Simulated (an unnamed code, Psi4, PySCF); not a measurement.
SO2: results and run times by method

SO2 has 3 atoms, and is taken here with a charge of +1 and with spin multiplicity 2.

Neighbour distances: S–O 1.43 Å. Single points, computed with the unnamed code. Settings: STO-3G (19 functions); unrestricted. Hardware for each run: 1 thread of an AMD EPYC 7R43 (Zen 3).

Method    Energy (hartree)  Correlation energy (hartree)  Wall time  Notes
PBE       −541.34861        –                             2.6 s
SVWN5     −539.19974        –                             1.4 s
r²SCAN    −541.60871        –                             7.5 s
HF        −540.40878        –                             0.95 s
B3LYP     −541.63415        –                             2.1 s
HSE06     −541.37084        –                             6.6 s
ωB97M-V   −541.68734        –                             25 s
B2PLYP    −541.30521        –                             8.1 s      7 frozen orbitals
MP2       −540.49302        −0.08424                      0.95 s     7 frozen orbitals
RPA@PBE   −540.66021        −0.36368                      3.6 s      7 frozen orbitals
CCSD(T)   −540.54020        −0.13142                      1.2 s      7 frozen orbitals
CCSDT     −540.54101        −0.13222                      3.9 s      7 frozen orbitals
CCSDT(Q)  −540.54170        −0.13291                      6.6 s      7 frozen orbitals
CCSDTQ    −540.54172        −0.13294                      1.8 min    7 frozen orbitals
full CI   −540.57909        –                             3.3 s      7 frozen orbitals

No ratio to PBE is drawn for the higher levels, because of different settings or searches for a lower state. ⟨S²⟩ of the unrestricted determinant reaches 1.16, against 0.75 for a pure spin state. CCSDTQ lies 1.52 millihartree below CCSD(T). The T1 diagnostic reaches 0.048, so coupled cluster is less dependable here than usual.

Neighbour distances: S–O 1.43 Å. Single points, computed with Psi4 1.11. Settings: def2-TZVPP (104 functions); unrestricted.

Method      Energy (hartree)  Correlation energy (hartree)  Hardware                                                Notes
PBE         −547.95752        –                             1 thread, Intel Xeon at 2.5 GHz (Skylake/Cascade Lake)  also forces
r²SCAN      −548.16773        –                             1 thread, Intel Xeon Platinum 8259CL (Cascade Lake)     also forces
HF          −546.86149        –                             1 thread, Intel Xeon Platinum 8259CL (Cascade Lake)     also forces
ωB97M-V     −548.19539        –                             1 thread, Intel Xeon at 2.5 GHz (Skylake/Cascade Lake)
DSD-PBEP86  −547.74181        –                             1 thread, Intel Xeon at 2.5 GHz (Skylake/Cascade Lake)  7 frozen orbitals; density fitting for correlation
MP2         −547.49725        −0.63575                      1 thread, Intel Xeon Platinum 8259CL (Cascade Lake)     7 frozen orbitals
MP3         −547.47830        −0.61681                      1 thread, Intel Xeon at 2.5 GHz (Skylake/Cascade Lake)  7 frozen orbitals
CCSD        −547.49452        −0.63302                      1 thread, Intel Xeon Platinum 8259CL (Cascade Lake)     7 frozen orbitals

MP2 gives 100 % of the correlation energy of CCSD.

Neighbour distances: S–O 1.43 Å. Single points, computed with PySCF 2.14.0. Settings: def2-TZVPP (104 functions); unrestricted. Each run used 1 thread of an Arm Neoverse V1.

Method   Energy (hartree)  Correlation energy (hartree)  Notes
PBE      −547.95466        –
r²SCAN   −548.16469        –
PBE0     −547.95394        –
B2PLYP   −548.04177        –                             7 frozen orbitals
CCSD(T)  −547.52887        −0.67022                      7 frozen orbitals

Neighbour distances at the start: S–O 1.42 Å. Geometry optimisations, run with the unnamed code. Settings: def2-TZVPP (104 functions); unrestricted. Each one ran with 2 threads of an Intel Xeon at 2.5 GHz (Skylake/Cascade Lake).

Method     Energy (hartree)  Wall time  Notes
PBE-D4     −547.96698        20 s
r²SCAN-D4  −548.17536        25 s
B3LYP-D4   −548.27490        20 s
B2PLYP     −548.05266        1.8 min    7 frozen orbitals

No ratio to PBE-D4 is drawn for r²SCAN-D4, B3LYP-D4 or B2PLYP, because of possibly different numbers of steps.

The CCSD(T)/def2-TZVPP run was launched with:
    OMP_NUM_THREADS=1 python run.py

Times are wall-clock times, each measured once on a shared host, where other jobs can slow it. The unnamed code was a development build of December 2026, and later builds may differ in speed. Unless noted, its times include a search for a lower state from other starts. The results hold for the settings shown, and need not be converged.
